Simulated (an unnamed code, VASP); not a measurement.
# What HSE06 cost for Si16C

The system is a supercell of composition Si16C. A run at the HSE06 level (17 atoms, 2×2×2 k mesh) needed 21 min in VASP, on one NVIDIA H100 GPU and 4 MPI ranks on an AMD EPYC 7R13 (Zen 3).

Starting cell: 17 atoms, edges of 7.679 Å, angles of 60°, 18.84 Å³ per atom. Relaxation of the atoms, computed with the unnamed code. Settings: plane waves to 500 eV with PAW (an earlier set); a 2×2×2 k mesh; spin-polarised; r²SCAN. Result: no gap.

Another structure of this composition: 17 atoms, edges of 7.694 Å, angles of 60°, 18.94 Å³ per atom. Single point with forces and stress, run with VASP 6.6.1. Settings: plane waves to 520 eV with PAW (C, Si); a 2×2×2 k mesh; no spin polarisation. HSE06 (PRECFOCK = Fast) took 21 min on one NVIDIA H100 GPU and 4 MPI ranks on an AMD EPYC 7R13 (Zen 3). Result: no gap, pressure 2.5 GPa, largest force 0.030 eV/Å.

The time of HSE06 includes a first step with PBE, which took 4.8 min. A busy host probably lengthened the run of HSE06.

Each step of the HSE06 run was launched with `mpirun -np 4 vasp_std > vasp.out`.

Times are wall-clock times, each measured once on a host shared with other jobs, which makes it rough. Other jobs may have used the GPU too. The unnamed code was a development build of December 2026. The 2×2×2 mesh is coarse, and a denser one would cost more. Some runs may not have reached the lowest state. Results belong to these settings; their convergence is not shown here.
